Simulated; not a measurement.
# The cost of calculations on LiInS2

The system is a crystal of composition LiInS2. A run at the G₀W₀@PBE level (4 atoms, 4×4×4 k mesh) needed 12 min, on 2 threads of an Arm Neoverse V1.

Cell: 4 atoms, space group C2/m, edges of 6.516, 6.516 and 6.541 Å, angles of 33°, 33° and 31.8°, 17.89 Å³ per atom. Single points with forces, stress and bands on a path, run with an electronic-structure code. Settings: no spin polarisation. Hardware for each run: 4 threads of an Arm Neoverse V1.

| Method | Basis | k mesh | Gap (eV) | Pressure (GPa) | Largest force (eV/Å) | Wall time | Notes |
| --- | --- | --- | --- | --- | --- | --- | --- |
| PBE | PAW, 420 eV | 8×8×8 | 1.45 | 5.0 | 0.207 | 4.3 s |  |
| r²SCAN | PAW, 500 eV | 8×8×8 | 1.88 | 3.5 | 0.001 | 9.9 s | also fields on a grid |
| HSE06 | PAW, 420 eV | 6×6×6 | 2.37 | 2.8 | 0.080 | 3.0 min |  |

No ratio to PBE is drawn for r²SCAN or HSE06, since the runs differ in settings.

Another cell: 4 atoms, space group R-3m, edges of 6.541 Å, angles of 33.3°, 18.81 Å³ per atom. Single points, computed with an electronic-structure code. Settings: plane waves to 420 eV with PAW; a 4×4×4 k mesh; no spin polarisation. Each run used 2 threads of an Arm Neoverse V1.

| Method | Gap (eV) | Wall time | Notes |
| --- | --- | --- | --- |
| G₀W₀@HSE06 | 3.12 | 5.7 min | 282 empty bands; screening to 140 eV; contour deformation |
| G₀W₀@LDA | 2.58 | 2.9 min | 282 empty bands; screening to 140 eV; contour deformation |
| G₀W₀@PBE | 2.69 | 12 min | 519 empty bands; screening to 210 eV; contour deformation |

The 3.12 eV of G₀W₀@HSE06 is a quasiparticle gap; its starting point has 2.68 eV.

The G₀W₀@PBE run was launched with `dft run input.yaml --threads 2 --pin off --max-ram 3686MiB --backend cpu --events-out ev --progress --plain --runs-dir out`.

Times are wall-clock times, each measured once on a host shared with other jobs, which makes it rough. The times of the program are those of a development build of December 2026. Gaps are read on the k mesh, which can miss the band edges. Results belong to these settings; their convergence is not shown here.
